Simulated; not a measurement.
# What r²SCAN and CCSD(T) cost for BSiNH5Cl3

BSiNH5Cl3 (SMILES [NH3+][BH-](Cl)[SiH](Cl)Cl) has 11 atoms, and is taken here as neutral and with spin multiplicity 1. A run at the CCSD(T)/def2-SVP level (125 basis functions) finished in 17 s, on 2 threads of an Arm Neoverse V2. Every run below took under a minute.

Neighbour distances include: Si–Cl 2.10 to 2.11 Å, B–Cl 1.85 Å, B–Si 2.01 Å, B–N 1.61 Å. Single points, computed with an electronic-structure code. Each run used 2 threads of an Arm Neoverse V2.

| Method | Basis | Energy (hartree) | Correlation energy (hartree) | Wall time | Notes |
| --- | --- | --- | --- | --- | --- |
| MP2 | def2-TZVPP (300 functions) | −1750.76102 | −1.03066 | 11 s | 22 frozen orbitals |
| CCSD(T) | def2-SVP (125 functions) | −1749.92160 | −0.85945 | 17 s | 22 frozen orbitals |

No ratio is drawn from the two times, since the runs differ in settings.

Another geometry was used too. Neighbour distances include: Si–Cl 2.03 to 2.11 Å, B–Cl 1.88 Å, B–Si 1.99 Å, B–N 1.63 Å. Single point, run with an electronic-structure code. Settings: def2-SVP (125 functions); no search from other starts. r²SCAN-D4 took 2.8 s on 2 threads of an Arm Neoverse V2. Result: energy −1752.12969 hartree, HOMO–LUMO gap 5.73 eV.

The CCSD(T)/def2-SVP run was launched with `dft run input.yaml --threads 2 --pin off --max-ram 5220MiB --events-out events.jsonl --progress --plain --runs-dir runs`.

Times are wall-clock times, each measured once on a host shared with other jobs, which makes it rough. The program was a development build of December 2026, and later builds may differ in speed. Unless noted, its times include a search for a lower state from other starts. Results belong to these settings; their convergence is not shown here.
